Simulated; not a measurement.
# CHClGa at 12 levels of theory: results, times and hardware

CHClGa has 4 atoms, and is taken here with a charge of +1 and with spin multiplicity 3, which need not be its ground state. A run at the CCSDT(Q)/cc-pVTZ level (121 basis functions) took 97 s, on one NVIDIA H100 GPU and 2 threads of an AMD EPYC 7R13 (Zen 3). Every run below took under five minutes.

Neighbour distances: Ga–C 2.03 Å, C–Cl 1.73 Å, C–H 1.09 Å. Single points, computed with an electronic-structure code.

| Method | Basis | Energy (hartree) | Correlation energy (hartree) | Wall time | Hardware | Notes |
| --- | --- | --- | --- | --- | --- | --- |
| PBE | cc-pVTZ (121 functions) | −2422.92788 | – | 2.4 s | 1 × NVIDIA H100 + 2 threads, AMD EPYC 7R13 (Zen 3) | unrestricted |
| r²SCAN | cc-pVTZ (121 functions) | −2423.38787 | – | 3.1 s | 1 × NVIDIA H100 + 2 threads, AMD EPYC 7R13 (Zen 3) | unrestricted |
| HF | cc-pVTZ (121 functions) | −2420.94049 | – | 3.5 s | 1 thread, AMD EPYC 7R13 (Zen 3) | unrestricted |
| B3LYP | cc-pVTZ (121 functions) | −2423.51917 | – | 3.4 s | 1 × NVIDIA H100 + 2 threads, AMD EPYC 7R13 (Zen 3) | unrestricted |
| PBE0 | cc-pVTZ (121 functions) | −2423.00161 | – | 2.7 s | 1 × NVIDIA H100 + 2 threads, AMD EPYC 7R13 (Zen 3) | unrestricted |
| ωB97M-V | cc-pVTZ (121 functions) | −2423.30709 | – | 2.9 s | 1 × NVIDIA H100 + 2 threads, AMD EPYC 7R13 (Zen 3) | unrestricted |
| B2PLYP | cc-pVTZ (121 functions) | −2422.87595 | – | 3.2 s | 1 × NVIDIA H100 + 2 threads, AMD EPYC 7R13 (Zen 3) | 20 frozen orbitals; unrestricted |
| MP2 | cc-pVDZ (64 functions) | −2421.10954 | −0.26783 | 2.9 s | 1 thread, Arm Neoverse V2 | 20 frozen orbitals; unrestricted |
| RPA@PBE | cc-pVTZ (121 functions) | −2421.52161 | −0.63584 | 3.3 s | 1 × NVIDIA H100 + 2 threads, AMD EPYC 7R13 (Zen 3) | 20 frozen orbitals; unrestricted |
| SC-NEVPT2(10,10) | cc-pVDZ (64 functions) | −2421.11366 | – | 31 s | 1 thread, Arm Neoverse V2 | frozen core; restricted open-shell |
| CCSD(T) | cc-pVTZ (121 functions) | −2421.34238 | −0.40186 | 9.0 s | 1 × NVIDIA H100 + 2 threads, AMD EPYC 7R13 (Zen 3) | 20 frozen orbitals; unrestricted |
| CCSDT(Q) | cc-pVTZ (121 functions) | −2421.34509 | −0.40457 | 97 s | 1 × NVIDIA H100 + 2 threads, AMD EPYC 7R13 (Zen 3) | 20 frozen orbitals; unrestricted |

No ratio to PBE/cc-pVTZ is drawn for the higher levels, because of different hardware or settings or searches for a lower state. CCSDT(Q)/cc-pVTZ lies 2.71 millihartree below CCSD(T)/cc-pVTZ.

The CCSDT(Q)/cc-pVTZ run was launched with `dft run in.yaml --threads 2 --pin off --events-out ev --progress --plain --max-ram 24576MiB --backend cuda --devices 0, --max-vram 18GiB`.

Times are wall-clock times, each measured once on a shared host, where other jobs can slow it. Other jobs may have used the GPU too. The times of the program are those of a development build of December 2026. Unless noted, its times include a search for a lower state from other starts. The results hold for the settings shown, and need not be converged.
